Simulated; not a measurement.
# What PBE and HSE06 cost for Si11O23Cl

The system is a supercell of composition Si11O23Cl with a charge of −2 per cell. A run at the HSE06 level (35 atoms, 1×1×1 shifted k mesh) needed 1.9 min, on 8 threads of an Arm Neoverse V2, building on an earlier run. Every run below took under five minutes.

Cell: 35 atoms, edges of 7.454, 7.454 and 10.042 Å, angles of 70.3°, 70.3° and 71.4°, 13.75 Å³ per atom. Single points with forces, run with an electronic-structure code. Settings: a 1×1×1 shifted k mesh; spin-polarised; total moment held. Each run used 8 threads of an Arm Neoverse V2.

| Method | Basis | Gap (eV) | Largest force (eV/Å) | Net moment (μB) | Wall time | Notes |
| --- | --- | --- | --- | --- | --- | --- |
| LDA | PAW (an earlier set), 420 eV | 0.27 | 0.508 | 1.00 | 5.4 s |  |
| PBE | PAW (an earlier set), 550 eV | 0.34 | 0.022 | 1.00 | 8.2 s |  |
| r²SCAN | PAW (an earlier set), 500 eV | 0.46 | 0.657 | 1.00 | 13 s |  |
| HSE06 | PAW (an earlier set), 420 eV | 1.16 | 1.809 | 1.00 | 1.9 min | started from an earlier run; also populations, field gradients and analysis of states |

No ratio to PBE is drawn for r²SCAN or HSE06, since the runs differ in settings. From LDA to HSE06 the gap goes from 0.27 to 1.16 eV.

The HSE06 run was launched with `dft run input.yaml --threads 8 --pin off --max-ram 18841MiB --backend cpu --events-out ev --progress --plain --runs-dir out`.

Times are wall-clock times, each measured once on a shared host, where other jobs can slow it. The times of the program are those of a development build of December 2026. With spin, its times can include a search for a lower state. Gaps lie between the cell's highest filled and lowest empty level on the k mesh. The 1×1×1 mesh is coarse, and a denser one would cost more. Results belong to these settings; their convergence is not shown here.
